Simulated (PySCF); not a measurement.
# The cost of calculations on C3H11B2N

C3H11B2N (SMILES BCB(C)NC) has 17 atoms, and is taken here as neutral and with spin multiplicity 1. An NMR calculation at the PBE0/pcSseg-1 level (157 basis functions) finished in 15 s in PySCF, on 1 thread of an Arm Neoverse V2. Every run below took under a minute.

Neighbour distances include: C–N 1.45 Å, B–N 1.38 Å, B–C 1.55 to 1.61 Å, N–H 1.01 Å. NMR calculations with field gradients, run with PySCF 2.14.0 (with in-house routines). Settings: density fitting. Each run used 1 thread of an Arm Neoverse V2.

| Method | Basis | Mean C shielding (ppm) | Mean H shielding (ppm) | HOMO–LUMO gap (eV) | Wall time |
| --- | --- | --- | --- | --- | --- |
| BHandHLYP | aug-pcSseg-1 (255 functions) | 160.3 | 28.79 | 8.62 | 32 s |
| PBE0 | pcSseg-1 (157 functions) | 158.9 | 28.53 | 6.56 | 15 s |

No ratio is drawn from the two times, since the runs differ in settings.

Each time is the wall time of a single run on a shared host, where other jobs can slow it. Results belong to these settings; their convergence is not shown here.
